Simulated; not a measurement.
# How long does CCSD(T) take for C7H7NO?

C7H7NO (SMILES Cc1ccc(C=O)cn1) has 16 atoms, and is taken here as neutral and with spin multiplicity 1. A run at the CCSD(T)/def2-SVP level (161 basis functions) took 69 s, on 4 threads of an Arm Neoverse V1. Every run below took under five minutes.

Neighbour distances: C–O 1.21 Å, C–N 1.33 to 1.34 Å, C–C 1.39 to 1.50 Å, C–H 1.09 to 1.12 Å. Single points, run with an electronic-structure code. Hardware for each run: 4 threads of an Arm Neoverse V1.
- MP2 (def2-TZVPP, 377 functions; 9 frozen orbitals): 14 s; energy −400.13882 hartree, correlation energy −1.52837 hartree
- CCSD(T) (def2-SVP, 161 functions; 9 frozen orbitals): 69 s; energy −399.51674 hartree, correlation energy −1.35316 hartree

No cost ratio is given, since the runs differ in settings.

Another geometry was used too. Neighbour distances: C–O 1.20 Å, C–N 1.32 to 1.33 Å, C–C 1.38 to 1.49 Å, C–H 1.08 to 1.11 Å. Single point, run with an electronic-structure code. Settings: def2-SVP (161 functions); no search from other starts. r²SCAN-D4 took 2.3 s on 4 threads of an Arm Neoverse V1. Result: energy −400.40705 hartree.

The CCSD(T)/def2-SVP run was launched with `dft run input.yaml --threads 4 --pin off --max-ram 7830MiB --events-out events.jsonl --progress --plain --runs-dir runs`.

Times are wall-clock times, each measured once on a host shared with other jobs, which makes it rough. The program was a development build of December 2026, and later builds may differ in speed. Unless noted, its times include a search for a lower state from other starts. Results belong to these settings; their convergence is not shown here.
